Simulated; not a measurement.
# C5H3FN2O at 2 levels of theory: results, times and hardware

C5H3FN2O (SMILES N#Cc1cc(F)c(N)o1) has 12 atoms, and is taken here as neutral and with spin multiplicity 1. A run at the r²SCAN-D4/def2-SVP level (141 basis functions) finished in 1.9 s, on 4 threads of an Arm Neoverse V1.

Neighbour distances include: C–F 1.34 Å, C–O 1.34 to 1.37 Å, C–N 1.15 to 1.36 Å, C–C 1.38 to 1.40 Å. Single points, run with an electronic-structure code. Hardware for each run: 4 threads of an Arm Neoverse V1.

| Method | Basis | Energy (hartree) | Wall time | Notes |
| --- | --- | --- | --- | --- |
| r²SCAN-D4 | def2-SVP (141 functions) | −476.25090 | 1.9 s | no search from other starts |
| HF | STO-3G (48 functions) | −468.06687 | 0.20 s |  |

No cost ratio is given, since the runs differ in settings.

The r²SCAN-D4/def2-SVP run was launched with `dft run input.yaml --threads 4 --pin off --max-ram 7830MiB --events-out events.jsonl --progress --plain --runs-dir runs`.

Each time is the wall time of a single run on a shared host, where other jobs can slow it. The times of the program are those of a development build of December 2026. Unless noted, its times include a search for a lower state from other starts. The results hold for the settings shown, and need not be converged.
